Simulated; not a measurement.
# The cost of calculations on C2H6ClGa

C2H6ClGa has 10 atoms, and is taken here as neutral and with spin multiplicity 1. A run at the CCSD(T)/def2-TZVPP level (236 basis functions) took 2.4 min, on 4 threads of an Arm Neoverse V2. Every run below took under five minutes.

Neighbour distances: Ga–Cl 2.11 Å, Ga–C 1.82 Å, C–H 1.09 Å. No bond of normal length joins CH2ClGa and CH4, which come within 2.75 Å. The geometry need not be a minimum. Single points, run with an electronic-structure code. Hardware for each run: 4 threads of an Arm Neoverse V2.

| Method | Basis | Energy (hartree) | Correlation energy (hartree) | HOMO–LUMO gap (eV) | Wall time | Notes |
| --- | --- | --- | --- | --- | --- | --- |
| LDA | def2-TZVPP (236 functions) | −2459.60905 | – | – | 1.2 s |  |
| PBE-D4 | def2-TZVPP (236 functions) | −2464.31261 | – | – | 1.9 s |  |
| B97M-V | def2-TZVPP (236 functions) | −2464.41688 | – | – | 9.5 s |  |
| r²SCAN-D4 | def2-TZVPP (236 functions) | −2464.81098 | – | – | 4.1 s |  |
| HF | STO-3G (43 functions) | −2433.72834 | – | – | 0.20 s |  |
| B3LYP-D4 | def2-TZVPP (236 functions) | −2464.98746 | – | – | 2.6 s |  |
| PBE0-D4 | def2-TZVPP (236 functions) | −2464.39758 | – | 4.29 | 3.0 s |  |
| ωB97M-V | def2-TZVPP (236 functions) | −2464.71594 | – | – | 8.5 s |  |
| PBE-QIDH | def2-TZVPP (236 functions) | −2463.95894 | – | – | 5.5 s | 16 frozen orbitals |
| MP2 | def2-QZVPP (453 functions) | −2463.12095 | −1.07471 | – | 24 s | 16 frozen orbitals |
| RPA@PBE | def2-TZVPP (236 functions) | −2463.21762 | −1.28928 | – | 6.5 s | 16 frozen orbitals |
| CCSD(T) | def2-TZVPP (236 functions) | −2462.84762 | −0.85844 | – | 2.4 min | 16 frozen orbitals |

On like hardware and at like settings, PBE-QIDH/def2-TZVPP took about 2.9 times as long as PBE-D4/def2-TZVPP, RPA@PBE/def2-TZVPP about 3.4 times and CCSD(T)/def2-TZVPP about 75 times. No ratio to PBE-D4/def2-TZVPP is drawn for MP2/def2-QZVPP, since the runs differ in settings.

The CCSD(T)/def2-TZVPP run was launched with `dft run in.yaml --threads 4 --pin off --events-out ev --progress --plain --max-ram 9574MiB`.

Each time is the wall time of a single run on a shared host, where other jobs can slow it. The times of the program are those of a development build of December 2026. Unless noted, its times include a search for a lower state from other starts. Results belong to these settings; their convergence is not shown here.
